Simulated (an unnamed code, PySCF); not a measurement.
# Timings for CH10N2OSi3: r²SCAN, CCSD(T) and more

CH10N2OSi3 (SMILES C[SiH]1N[SiH](O)N[SiH2]1) has 17 atoms, and is taken here as neutral and with spin multiplicity 1. A run at the CCSD(T)/def2-SVP level (160 basis functions) finished in 39 s in the unnamed code, on 4 threads of an Arm Neoverse V1.

Neighbour distances include: Si–Si 2.35 Å, Si–O 1.67 Å, Si–N 1.74 to 1.76 Å, Si–C 1.88 Å. Single points, run with the unnamed code. Each run used 4 threads of an Arm Neoverse V1.
- MP2 (def2-TZVPP, 390 functions; 19 frozen orbitals): 13 s; energy −1095.77124 hartree, correlation energy −1.19302 hartree
- CCSD(T) (def2-SVP, 160 functions; 19 frozen orbitals): 39 s; energy −1095.03039 hartree, correlation energy −1.04847 hartree

No cost ratio is given, since the runs differ in settings.

Another geometry was used too. Neighbour distances include: Si–Si 2.30 Å, Si–O 1.63 Å, Si–N 1.73 to 1.74 Å, Si–C 1.90 Å. NMR calculation with field gradients and fields on a grid, run with PySCF 2.14.0 (with in-house routines). Settings: pcSseg-1 (190 functions); density fitting; PBE0. Result: mean C shielding 185.9 ppm, mean H shielding 29.37 ppm, HOMO–LUMO gap 7.04 eV.

Neighbour distances include: Si–Si 2.30 Å, Si–O 1.63 Å, Si–N 1.73 to 1.74 Å, Si–C 1.90 Å. Single point, computed with the unnamed code. Settings: def2-SVP (160 functions); no search from other starts. r²SCAN-D4 took 2.6 s on 4 threads of an Arm Neoverse V1. Result: energy −1096.84908 hartree.

The CCSD(T)/def2-SVP run was launched with `dft run input.yaml --threads 4 --pin off --max-ram 7830MiB --events-out events.jsonl --progress --plain --runs-dir runs`.

Each time is the wall time of a single run on a host shared with other jobs, which makes it rough. The unnamed code was a development build of December 2026, and later builds may differ in speed. Unless noted, its times include a search for a lower state from other starts. The results hold for the settings shown, and need not be converged.
